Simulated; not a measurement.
# The cost of calculations on C4H8F2Se

C4H8F2Se (SMILES CCC([SeH])C(F)F) has 15 atoms, and is taken here as neutral and with spin multiplicity 1. A run at the CCSD(T)/def2-SVP level (156 basis functions) took 34 s, on 4 threads of an Intel Xeon Platinum 8375C (Ice Lake).

Neighbour distances include: C–Se 1.99 Å, C–F 1.36 Å, C–C 1.52 to 1.53 Å, Se–H 1.47 Å. Single points, computed with an electronic-structure code. Hardware for each run: 4 threads of an Intel Xeon Platinum 8375C (Ice Lake).

| Method | Basis | Energy (hartree) | Correlation energy (hartree) | Wall time | Notes |
| --- | --- | --- | --- | --- | --- |
| MP2 | def2-TZVPP (346 functions) | −2756.45961 | −1.46395 | 7.5 s | 15 frozen orbitals |
| CCSD(T) | def2-SVP (156 functions) | −2755.53769 | −1.25970 | 34 s | 15 frozen orbitals |

No cost ratio is given, since the runs differ in settings.

Another geometry was used too. Neighbour distances include: C–Se 1.99 Å, C–F 1.35 to 1.36 Å, C–C 1.52 Å, Se–H 1.45 Å. Single point, run with an electronic-structure code. Settings: def2-SVP (156 functions); no search from other starts. r²SCAN-D4 took 1.6 s on 4 threads of an Intel Xeon Platinum 8375C (Ice Lake). Result: energy −2757.73387 hartree.

The CCSD(T)/def2-SVP run was launched with `dft run input.yaml --threads 4 --pin off --max-ram 7830MiB --events-out events.jsonl --progress --plain --runs-dir runs`.

Each time is the wall time of a single run on a shared host, where other jobs can slow it. The program was a development build of December 2026, and later builds may differ in speed. Unless noted, its times include a search for a lower state from other starts. Results belong to these settings; their convergence is not shown here.
